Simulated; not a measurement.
# BSiPH3 at 2 levels of theory: results, times and hardware

BSiPH3 (SMILES B[P+]#[SiH]) has 6 atoms, and is taken here with a charge of +1 and with spin multiplicity 1. A run at the r²SCAN-D4/def2-SVP level (65 basis functions) needed 0.68 s, on 2 threads of an Intel Xeon Platinum 8375C (Ice Lake). Every run below took under ten seconds.

Neighbour distances: Si–P 2.07 Å, B–P 1.87 Å, Si–H 1.47 Å, B–H 1.16 to 1.17 Å. Single points, run with an electronic-structure code. Hardware for each run: 2 threads of an Intel Xeon Platinum 8375C (Ice Lake).
- r²SCAN-D4 (def2-SVP, 65 functions; no search from other starts): 0.68 s; energy −656.81008 hartree, HOMO–LUMO gap 2.73 eV
- HF (STO-3G, 26 functions): 0.10 s; energy −648.33325 hartree

No cost ratio is given, since the runs differ in settings.

The r²SCAN-D4/def2-SVP run was launched with `dft run input.yaml --threads 2 --pin off --max-ram 4350MiB --events-out events.jsonl --progress --plain --runs-dir runs`.

Times are wall-clock times, each measured once on a host shared with other jobs, which makes it rough. The times of the program are those of a development build of December 2026. Unless noted, its times include a search for a lower state from other starts. The results hold for the settings shown, and need not be converged.
